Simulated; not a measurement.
The cost of calculations on RbHg6

The system is a crystal of composition RbHg6. A run at the r²SCAN level (7 atoms, 6×6×6 k mesh) needed 86 s, on 1 thread of an Intel Xeon 6975P-C (Granite Rapids).

Cell: 7 atoms, space group Fm-3m, edges of 7.196 Å, angles of 60°, 37.64 Å³ per atom. Single points with forces and stress, run with an electronic-structure code. Settings: no spin polarisation. Hardware for each run: 1 thread of an Intel Xeon 6975P-C (Granite Rapids).

Method  Basis        k mesh  Gap (eV)  Pressure (GPa)  Wall time  Notes
PBE     PAW, 420 eV  4×4×4   none      0.0             3.9 s
PBEsol  PAW, 420 eV  6×6×6   none      −1.8            56 s       also bands on a path, DOS, Bader charges, populations and fields on a grid
r²SCAN  PAW, 500 eV  6×6×6   none      −1.0            86 s       also bands on a path, DOS, Bader charges, populations and fields on a grid

No ratio to PBE is drawn for r²SCAN, since the runs differ in settings.

The r²SCAN run was launched with:
    dft run input.yaml --threads 1 --pin off --max-ram 2048MiB --backend cpu --events-out ev --progress --plain --runs-dir out

Each time is the wall time of a single run on a shared host, where other jobs can slow it. The times of the program are those of a development build of December 2026. Results belong to these settings; their convergence is not shown here.
